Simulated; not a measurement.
# How long does CCSD(T) take for C2H4BCl?

C2H4BCl has 8 atoms, and is taken here as neutral and with spin multiplicity 1. A run at the CCSD(T)/def2-TZVPP level (191 basis functions) finished in 26 s, on 2 threads of an Intel Xeon 6975P-C (Granite Rapids). Every run below took under a minute.

Neighbour distances include: C–C 1.31 Å, B–C 1.36 Å, Cl–H 1.28 Å, C–H 1.09 Å. No bond of normal length joins C2H3B and HCl, which come within 3.07 Å. Single points, computed with an electronic-structure code. Settings: def2-TZVPP (191 functions). Each run used 2 threads of an Intel Xeon 6975P-C (Granite Rapids).

| Method | Energy (hartree) | Correlation energy (hartree) | HOMO–LUMO gap (eV) | Wall time | Notes |
| --- | --- | --- | --- | --- | --- |
| PBE-D4 | −563.27340 | – | – | 1.5 s |  |
| r²SCAN-D4 | −563.50934 | – | – | 3.3 s |  |
| B3LYP-D4 | −563.64662 | – | – | 2.2 s |  |
| PBE0-D4 | −563.32068 | – | 3.73 | 2.2 s |  |
| ωB97M-V | −563.53053 | – | – | 5.5 s |  |
| CCSD(T) | −562.87529 | −0.68379 | – | 26 s | 8 frozen orbitals |

On like hardware and at like settings, r²SCAN-D4 took about 2.2 times as long as PBE-D4, ωB97M-V about 3.7 times and CCSD(T) about 17 times.

The CCSD(T) run was launched with `dft run in.yaml --threads 2 --pin off --events-out ev --progress --plain --max-ram 4352MiB`.

Each time is the wall time of a single run on a host shared with other jobs, which makes it rough. The program was a development build of December 2026, and later builds may differ in speed. Unless noted, its times include a search for a lower state from other starts. Results belong to these settings; their convergence is not shown here.
